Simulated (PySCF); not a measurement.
# Timings for C3H4NO2: LC-ωPBE and PBE0

C3H4NO2 (SMILES [H]N=CCC(=O)[O-]) has 10 atoms, and is taken here with a charge of −1 and with spin multiplicity 1. An NMR calculation at the PBE0/pcSseg-1 level (122 basis functions) took 7.3 s in PySCF, on 1 thread of an Arm Neoverse V1. Every run below took under a minute.

Neighbour distances include: C–O 1.22 Å, C–N 1.27 Å, C–C 1.45 to 1.66 Å, N–H 1.02 Å. NMR calculations, run with PySCF 2.14.0 (with in-house routines). Settings: pcSseg-1 (122 functions); density fitting. Each run used 1 thread of an Arm Neoverse V1.
- LC-ωPBE: 14 s; mean C shielding 50.6 ppm, mean H shielding 26.10 ppm, HOMO–LUMO gap 10.63 eV
- PBE0: 7.3 s; mean C shielding 50.7 ppm, mean H shielding 26.00 ppm, HOMO–LUMO gap 5.75 eV

Times are wall-clock times, each measured once on a shared host, where other jobs can slow it. The results hold for the settings shown, and need not be converged.
